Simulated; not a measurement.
# How long does CCSD(T) take for CH5S?

CH5S has 7 atoms, and is taken here as neutral and with spin multiplicity 2. A run at the CCSD(T)/def2-TZVPP level (143 basis functions) needed 30 s, on 2 threads of an Arm Neoverse V2.

Neighbour distances: S–H 1.34 to 1.35 Å, C–H 1.08 Å. No bond of normal length joins H2S and CH3, which come within 2.36 Å. Single points, run with an electronic-structure code. Settings: unrestricted. Each one ran with 2 threads of an Arm Neoverse V2.

| Method | Basis | Energy (hartree) | Correlation energy (hartree) | Wall time | Notes |
| --- | --- | --- | --- | --- | --- |
| LDA | def2-TZVPP (143 functions) | −437.45358 | – | 0.95 s |  |
| PBE-D4 | def2-TZVPP (143 functions) | −439.02172 | – | 1.5 s |  |
| B97M-V | def2-TZVPP (143 functions) | −439.15617 | – | 7.0 s |  |
| r²SCAN-D4 | def2-TZVPP (143 functions) | −439.20585 | – | 3.8 s |  |
| HF | STO-3G (19 functions) | −433.38678 | – | 0.10 s |  |
| B3LYP-D4 | def2-TZVPP (143 functions) | −439.29106 | – | 2.1 s |  |
| PBE0-D4 | def2-TZVPP (143 functions) | −439.06607 | – | 2.2 s |  |
| ωB97M-V | def2-TZVPP (143 functions) | −439.19455 | – | 6.5 s |  |
| PBE-QIDH | def2-TZVPP (143 functions) | −438.97292 | – | 2.6 s | 6 frozen orbitals |
| MP2 | def2-QZVPP (277 functions) | −438.67709 | −0.37899 | 7.5 s | 6 frozen orbitals |
| RPA@PBE | def2-TZVPP (143 functions) | −438.91010 | −0.64810 | 3.1 s | 6 frozen orbitals |
| CCSD(T) | def2-TZVPP (143 functions) | −438.69409 | −0.40982 | 30 s | 6 frozen orbitals |

No ratio to PBE-D4/def2-TZVPP is drawn for the higher levels, because of different settings or searches for a lower state.

The CCSD(T)/def2-TZVPP run was launched with `dft run in.yaml --threads 2 --pin off --events-out ev --progress --plain --max-ram 4352MiB`.

Times are wall-clock times, each measured once on a host shared with other jobs, which makes it rough. The times of the program are those of a development build of December 2026. Unless noted, its times include a search for a lower state from other starts. The results hold for the settings shown, and need not be converged.
